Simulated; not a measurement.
# The cost of calculations on C3H7AlF2O

C3H7AlF2O has 14 atoms, and is taken here as neutral and with spin multiplicity 1. A run at the r²SCAN-D4/def2-SVP level (137 basis functions) took 1.0 s, on 2 threads of an AMD EPYC 9R45 (Zen 5). Every run below took under ten seconds.

Neighbour distances include: Al–F 1.65 to 1.66 Å, Al–O 1.89 Å, Al–C 2.02 Å, C–O 1.46 Å. Single points, computed with an electronic-structure code. Hardware for each run: 2 threads of an AMD EPYC 9R45 (Zen 5).
- r²SCAN-D4 (def2-SVP, 137 functions; no search from other starts): 1.0 s; energy −635.45926 hartree, HOMO–LUMO gap 7.04 eV
- HF (STO-3G, 46 functions): 0.14 s; energy −625.36761 hartree

No cost ratio is given, since the runs differ in settings.

The r²SCAN-D4/def2-SVP run was launched with `dft run input.yaml --threads 2 --pin off --max-ram 6090MiB --events-out events.jsonl --progress --plain --runs-dir runs`.

Each time is the wall time of a single run on a shared host, where other jobs can slow it. The program was a development build of December 2026, and later builds may differ in speed. Unless noted, its times include a search for a lower state from other starts. The results hold for the settings shown, and need not be converged.
